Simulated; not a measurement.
# The cost of calculations on La2CuSi3

The system is a crystal of composition La2CuSi3. A run at the r²SCAN level (6 atoms, 8×8×4 k mesh) finished in 5.6 s, on 4 threads of an Intel Xeon Platinum 8488C (Sapphire Rapids).

Cell: 6 atoms, space group P-6m2, edges of 4.130, 4.130 and 8.698 Å, angles of 90°, 90° and 120°, 21.42 Å³ per atom. Single points with forces and stress, run with an electronic-structure code. Settings: no spin polarisation.

| Method | Basis | k mesh | Gap (eV) | Pressure (GPa) | Largest force (eV/Å) | Wall time | Hardware |
| --- | --- | --- | --- | --- | --- | --- | --- |
| PBE | PAW, 420 eV | 6×6×2 | none | 0.4 | 0.143 | 6.7 s | 1 thread, Intel Xeon Platinum 8259CL (Cascade Lake) |
| r²SCAN | PAW, 500 eV | 8×8×4 | none | 0.2 | 0.032 | 5.6 s | 4 threads, Intel Xeon Platinum 8488C (Sapphire Rapids) |

No ratio is drawn from the two times, since the runs differ in hardware and settings.

The r²SCAN run was launched with `dft run input.yaml --threads 4 --pin off --max-ram 8192MiB --backend cpu --events-out ev --progress --plain --runs-dir out`.

Times are wall-clock times, each measured once on a host shared with other jobs, which makes it rough. The program was a development build of December 2026, and later builds may differ in speed. Results belong to these settings; their convergence is not shown here.
